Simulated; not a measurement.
# The cost of calculations on GaBGeH2Cl

GaBGeH2Cl (SMILES [BH2][Ge][Ga][Cl]) has 6 atoms, and is taken here as neutral and with spin multiplicity 2. A run at the r²SCAN-D4/def2-SVP level (106 basis functions) took 3.9 s, on 2 threads of an Intel Xeon Platinum 8488C (Sapphire Rapids).

Neighbour distances: Ga–Ge 2.58 Å, Ga–Cl 2.15 Å, B–Ge 2.00 Å, B–H 1.18 Å. Single points, run with an electronic-structure code. Settings: unrestricted. Each one ran with 2 threads of an Intel Xeon Platinum 8488C (Sapphire Rapids).

| Method | Basis | Energy (hartree) | Wall time | Notes |
| --- | --- | --- | --- | --- |
| r²SCAN-D4 | def2-SVP (106 functions) | −4487.37258 | 3.9 s | no search from other starts |
| HF | STO-3G (52 functions) | −4432.82847 | 21 s |  |

No ratio is drawn from the two times, since the runs differ in settings. ⟨S²⟩ of the unrestricted determinant reaches 2.18, against 0.75 for a pure spin state.

The r²SCAN-D4/def2-SVP run was launched with `dft run input.yaml --threads 2 --pin off --max-ram 4350MiB --events-out events.jsonl --progress --plain --runs-dir runs`.

Each time is the wall time of a single run on a shared host, where other jobs can slow it. The program was a development build of December 2026, and later builds may differ in speed. Unless noted, its times include a search for a lower state from other starts. The results hold for the settings shown, and need not be converged.
